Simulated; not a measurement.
# C9H5F3O3 at 2 levels of theory: results, times and hardware

C9H5F3O3 (SMILES O=C(OC(=O)C(F)(F)F)c1ccccc1) has 20 atoms, and is taken here as neutral and with spin multiplicity 1. A geometry optimisation at the PBE0-D4/def2-TZVP level (495 basis functions) needed 3.9 min, on 8 threads of an Intel Xeon Platinum 8488C (Sapphire Rapids). Every run below took under five minutes.

Neighbour distances at the start: C–F 1.34 to 1.35 Å, C–O 1.20 to 1.42 Å, C–C 1.40 to 1.55 Å, C–H 1.10 Å. Geometry optimisation, run with an electronic-structure code. Settings: def2-TZVP (495 functions). PBE0-D4 took 3.9 min on 8 threads of an Intel Xeon Platinum 8488C (Sapphire Rapids). Result: energy −870.63535 hartree, dipole 4.92 D.

Neighbour distances at the start: C–F 1.33 to 1.34 Å, C–O 1.18 to 1.42 Å, C–C 1.38 to 1.57 Å, C–H 1.08 Å. Geometry optimisation, computed with an electronic-structure code. Settings: def2-SVP (235 functions). PBE-D4 took 63 s on 8 threads of an Intel Xeon Platinum 8488C (Sapphire Rapids). Result: energy −869.63924 hartree, dipole 4.53 D.

The PBE0-D4/def2-TZVP run was launched with `dft run input.yaml --threads 8 --pin off --max-ram 22528MiB --backend cpu --events-out ev --progress --plain --runs-dir out`.

Times are wall-clock times, each measured once on a host shared with other jobs, which makes it rough. The program was a development build of December 2026, and later builds may differ in speed. Unless noted, its times include a search for a lower state from other starts. The results hold for the settings shown, and need not be converged.
